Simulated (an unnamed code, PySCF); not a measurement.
# Timings for CH11ClSi4: r²SCAN and more

CH11ClSi4 (SMILES [SiH3][SiH2]C([SiH3])[SiH2]Cl) has 17 atoms, and is taken here as neutral and with spin multiplicity 1. An NMR calculation at the PBE0/pcSseg-1 level (192 basis functions) finished in PySCF.

Neighbour distances include: Si–Cl 2.01 Å, Si–Si 2.31 Å, Si–C 1.90 to 1.92 Å, Si–H 1.46 to 1.48 Å. Single points, computed with the unnamed code. Each one ran with 4 threads of an Intel Xeon Platinum 8375C (Ice Lake).
- r²SCAN-D4 (def2-SVP, 159 functions; no search from other starts): 1.6 s; energy −1662.24119 hartree
- HF (STO-3G, 61 functions): 0.24 s; energy −1640.91054 hartree

No cost ratio is given, since the runs differ in settings.

Another geometry was used too. Neighbour distances include: Si–Cl 2.02 Å, Si–Si 2.31 Å, Si–C 1.89 to 1.92 Å, Si–H 1.46 to 1.48 Å. NMR calculation with field gradients, run with PySCF 2.14.0 (with in-house routines). Settings: pcSseg-1 (192 functions); density fitting; PBE0. Result: mean C shielding 195.9 ppm, mean H shielding 27.93 ppm, HOMO–LUMO gap 8.26 eV.

The r²SCAN-D4/def2-SVP run was launched with `dft run input.yaml --threads 4 --pin off --max-ram 7830MiB --events-out events.jsonl --progress --plain --runs-dir runs`.

Each time is the wall time of a single run on a shared host, where other jobs can slow it. The unnamed code was a development build of December 2026, and later builds may differ in speed. Unless noted, its times include a search for a lower state from other starts. Results belong to these settings; their convergence is not shown here.
